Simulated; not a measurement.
# C2H6B2: results and run times by method

C2H6B2 has 10 atoms, and is taken here as neutral and with spin multiplicity 1. A run at the CCSD(T)/def2-TZVPP level (208 basis functions) finished in 28 s, on 2 threads of an Intel Xeon 6975P-C (Granite Rapids). Every run below took under a minute.

Neighbour distances include: C–C 1.33 Å, B–C 1.53 Å, B–B 1.47 Å, C–H 1.08 to 1.09 Å. Single points, run with an electronic-structure code. Settings: def2-TZVPP (208 functions). Each one ran with 2 threads of an Intel Xeon 6975P-C (Granite Rapids).

| Method | Energy (hartree) | Correlation energy (hartree) | HOMO–LUMO gap (eV) | Wall time | Notes |
| --- | --- | --- | --- | --- | --- |
| PBE-D4 | −129.28937 | – | – | 1.7 s |  |
| r²SCAN-D4 | −129.39741 | – | – | 2.9 s |  |
| B3LYP-D4 | −129.50844 | – | – | 1.7 s |  |
| PBE0-D4 | −129.31283 | – | 5.97 | 2.1 s |  |
| ωB97M-V | −129.40524 | – | – | 5.5 s |  |
| CCSD(T) | −129.16032 | −0.61415 | – | 28 s | 4 frozen orbitals |

On like hardware and at like settings, r²SCAN-D4 took about 1.7 times as long as PBE-D4, ωB97M-V about 3.2 times and CCSD(T) about 16 times.

The CCSD(T) run was launched with `dft run in.yaml --threads 2 --pin off --events-out ev --progress --plain --max-ram 4352MiB`.

Each time is the wall time of a single run on a shared host, where other jobs can slow it. The program was a development build of December 2026, and later builds may differ in speed. Unless noted, its times include a search for a lower state from other starts. The results hold for the settings shown, and need not be converged.
